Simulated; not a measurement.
# W23H2S48 at 3 levels of theory: results, times and hardware

The system is a supercell of composition W23H2S48 with a charge of −2 per cell. A run at the HSE06 level (73 atoms, 1×1×1 shifted k mesh) finished in 32 s, on one NVIDIA H100 GPU and 4 threads of an AMD EPYC 7R13 (Zen 3), building on an earlier run. Every run below took under a minute.

Cell: 73 atoms, edges of 10.833, 10.833 and 12.165 Å, angles of 90°, 90° and 120°, 16.93 Å³ per atom. Single points with forces, run with an electronic-structure code. Settings: no spin polarisation. Each run used one NVIDIA H100 GPU and 4 threads of an AMD EPYC 7R13 (Zen 3).

| Method | Basis | k mesh | Gap (eV) | Largest force (eV/Å) | Wall time | Notes |
| --- | --- | --- | --- | --- | --- | --- |
| PBE | PAW (an earlier set), 420 eV | 2×2×2 shifted | 0.09 | 0.287 | 8.3 s | started from an earlier run; also populations and analysis of states |
| r²SCAN | PAW (an earlier set), 500 eV | 2×2×2 shifted | 0.17 | 0.298 | 10 s |  |
| HSE06 | PAW (an earlier set), 420 eV | 1×1×1 shifted | 0.77 | 0.542 | 32 s | started from an earlier run; also populations and analysis of states |

No ratio to PBE is drawn for r²SCAN or HSE06, since the runs differ in settings.

Times are wall-clock times, each measured once on a shared host, where other jobs can slow it. Other jobs may have used the GPU too. The program was a development build of December 2026, and later builds may differ in speed. Gaps lie between the cell's highest filled and lowest empty level on the k mesh. The results hold for the settings shown, and need not be converged.
